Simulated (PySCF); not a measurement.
Timings for C3HBrO: PBE0 and B3LYP

C3HBrO (SMILES C#CC(=O)Br) has 6 atoms, and is taken here as neutral and with spin multiplicity 1. A TDDFT calculation at the B3LYP/def2-SVPD level (132 basis functions) took 13 s in PySCF, on 1 thread of an Arm Neoverse V1. Every run below took under a minute.

Neighbour distances: C–Br 2.01 Å, C–O 1.18 Å, C–C 1.25 to 1.43 Å, C–H 1.11 Å. TDDFT calculation with polarisability and fields on a grid, run with PySCF 2.14.0 (with in-house routines). Settings: def2-SVPD (132 functions); density fitting. B3LYP (5 singlets and 2 triplets) took 13 s on 1 thread of an Arm Neoverse V1. Result: lowest singlet excitation 3.78 eV, HOMO–LUMO gap 4.98 eV.

The geometry is the same as above. NMR calculation with field gradients and fields on a grid, run with PySCF 2.14.0 (with in-house routines). Settings: pcSseg-1 (114 functions); density fitting. PBE0 took 12 s on 1 thread of an Arm Neoverse V1. Result: mean C shielding 64.8 ppm, mean H shielding 25.25 ppm, HOMO–LUMO gap 5.49 eV.

Times are wall-clock times, each measured once on a host shared with other jobs, which makes it rough. Results belong to these settings; their convergence is not shown here.
